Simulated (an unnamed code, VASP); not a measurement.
# Mg31S32 at 2 levels of theory: results, times and hardware

The system is a supercell of composition Mg31S32 with a charge of −1 per cell. A run at the HSE06 level (63 atoms, 1×1×1 shifted k mesh) took 75 s in the unnamed code, on one NVIDIA GB300 GPU and 8 threads of an Arm Neoverse V2.

Cell: 63 atoms, edges of 10.364 Å, angles of 90°, 17.67 Å³ per atom. Single point with forces, populations and analysis of states, run with the unnamed code. Settings: plane waves to 420 eV with PAW; a 1×1×1 shifted k mesh; spin-polarised; symmetry off. HSE06 took 75 s on one NVIDIA GB300 GPU and 8 threads of an Arm Neoverse V2. Result: largest force 0.073 eV/Å.

At one k point in this cell, the results of HSE06 may be off.

The cell is the same as above. Single point with forces, stress and populations, run with VASP 6.6.1. Settings: plane waves to 400 eV with PAW (Mg, S); a 1×1×1 shifted k mesh; spin-polarised; symmetry off. PBEsol result: largest force 0.024 eV/Å.

The HSE06 run was launched with `dft run in.yaml --threads 8 --pin off --max-ram 118750MiB --runs-dir r --events-out ev --progress --plain --backend cuda --devices 0,`.

Each time is the wall time of a single run on a shared host, where other jobs can slow it. Other jobs may have used the GPU too. The unnamed code was a development build of December 2026, and later builds may differ in speed. With spin, its times can include a search for a lower state. The results hold for the settings shown, and need not be converged.
